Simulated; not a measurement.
# C2H6Sn2: results and run times by method

C2H6Sn2 has 10 atoms, and is taken here as neutral and with spin multiplicity 1. A run at the r²SCAN-D4/def2-SVP level (110 basis functions) needed 2.8 s, on 2 threads of an Intel Xeon at 2.7 GHz. Every run below took under ten seconds.

Neighbour distances: Sn–C 2.23 to 2.25 Å, Sn–H 1.82 Å, C–H 1.09 Å. Single points, computed with an electronic-structure code. Each run used 2 threads of an Intel Xeon at 2.7 GHz.
- r²SCAN-D4 (def2-SVP, 110 functions; no search from other starts; core potential): 2.8 s; energy −508.41181 hartree
- HF (STO-3G, 70 functions): 1.3 s; energy −12004.81415 hartree

No ratio is drawn from the two times, since the runs differ in settings.

The r²SCAN-D4/def2-SVP run was launched with `dft run input.yaml --threads 2 --pin off --max-ram 4350MiB --events-out events.jsonl --progress --plain --runs-dir runs`.

Each time is the wall time of a single run on a shared host, where other jobs can slow it. The times of the program are those of a development build of December 2026. Unless noted, its times include a search for a lower state from other starts. The results hold for the settings shown, and need not be converged.
